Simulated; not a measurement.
# Ca2AsI at 2 levels of theory: results, times and hardware

The system is a crystal of composition Ca2AsI. A run at the r²SCAN level (8 atoms, 6×6×2 k mesh) finished in 25 s, on 1 thread of an Arm Neoverse V2. Every run below took under a minute.

Cell: 8 atoms, space group P6_3/mmc, edges of 4.395, 4.395 and 15.059 Å, angles of 90°, 90° and 120°, 31.48 Å³ per atom. Single points with forces and stress, run with an electronic-structure code. Settings: no spin polarisation. Each one ran with 1 thread of an Arm Neoverse V2.

| Method | Basis | k mesh | Gap (eV) | Pressure (GPa) | Largest force (eV/Å) | Wall time |
| --- | --- | --- | --- | --- | --- | --- |
| PBE | PAW, 420 eV | 6×6×1 | 1.61 | 0.0 | 0.004 | 5.6 s |
| r²SCAN | PAW, 500 eV | 6×6×2 | 1.96 | −0.5 | 0.017 | 25 s |

No ratio is drawn from the two times, since the runs differ in settings.

The r²SCAN run was launched with `dft run input.yaml --threads 1 --pin off --max-ram 2560MiB --backend cpu --events-out ev --progress --plain --runs-dir out`.

Each time is the wall time of a single run on a host shared with other jobs, which makes it rough. The times of the program are those of a development build of December 2026. Gaps are read on the k mesh, which can miss the band edges. Results belong to these settings; their convergence is not shown here.
